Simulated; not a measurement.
What PBE and RPA@PBE cost for NSO

NSO has 3 atoms, and is taken here with a charge of +1 and with spin multiplicity 3, which need not be its ground state. A run at the RPA@PBE/cc-pVDZ level (46 basis functions) finished in 8.5 s, on 1 thread of an AMD EPYC 7B13 (Zen 3). Every run below took under a minute.

Neighbour distances: S–O 1.67 Å, N–O 1.33 Å. Single points, run with an electronic-structure code. Settings: cc-pVDZ (46 functions); unrestricted. Each run used 1 thread of an AMD EPYC 7B13 (Zen 3).

Method   Energy (hartree)  Correlation energy (hartree)  Wall time  Notes
BLYP     −527.62212        –                             6.5 s
PBE      −527.32440        –                             6.5 s
r²SCAN   −527.52681        –                             15 s
HF       −526.34482        –                             3.0 s
B3LYP    −527.62690        –                             8.5 s
PBE0     −527.33152        –                             9.0 s
ωB97M-V  −527.55237        –                             16 s
B2PLYP   −527.36335        –                             17 s       7 frozen orbitals
MP2      −526.73833        −0.39351                      4.4 s      no frozen orbitals; also forces
RPA@PBE  −526.97712        −0.71107                      8.5 s      7 frozen orbitals

No ratio to PBE is drawn for the higher levels, because of different settings or searches for a lower state. ⟨S²⟩ of the unrestricted determinant reaches 2.95, against 2.00 for a pure spin state.

The RPA@PBE run was launched with:
    dft run in.yaml --threads 1 --pin off --events-out ev --progress --plain --max-ram 2393MiB

Times are wall-clock times, each measured once on a shared host, where other jobs can slow it. The times of the program are those of a development build of December 2026. Unless noted, its times include a search for a lower state from other starts. Results belong to these settings; their convergence is not shown here.
